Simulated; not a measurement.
# How long does r²SCAN take for C3H5GaMg?

C3H5GaMg has 10 atoms, and is taken here as neutral and with spin multiplicity 1. A run at the r²SCAN-D4/def2-SVP level (117 basis functions) finished in 4.2 s, on 2 threads of an Intel Xeon at 2.5 GHz (Skylake/Cascade Lake).

Neighbour distances include: Ga–C 2.15 Å, Mg–C 2.33 to 2.65 Å, C–C 1.32 to 1.58 Å, Mg–H 1.60 to 1.70 Å. Single points, run with an electronic-structure code. Each one ran with 2 threads of an Intel Xeon at 2.5 GHz (Skylake/Cascade Lake).

| Method | Basis | Energy (hartree) | HOMO–LUMO gap (eV) | Wall time | Notes |
| --- | --- | --- | --- | --- | --- |
| r²SCAN-D4 | def2-SVP (117 functions) | −2241.61020 | 3.47 | 4.2 s | no search from other starts |
| HF | STO-3G (47 functions) | −2212.85745 | – | 2.9 s |  |

No ratio is drawn from the two times, since the runs differ in settings.

The r²SCAN-D4/def2-SVP run was launched with `dft run input.yaml --threads 2 --pin off --max-ram 4350MiB --events-out events.jsonl --progress --plain --runs-dir runs`.

Each time is the wall time of a single run on a host shared with other jobs, which makes it rough. The times of the program are those of a development build of December 2026. Unless noted, its times include a search for a lower state from other starts. The results hold for the settings shown, and need not be converged.
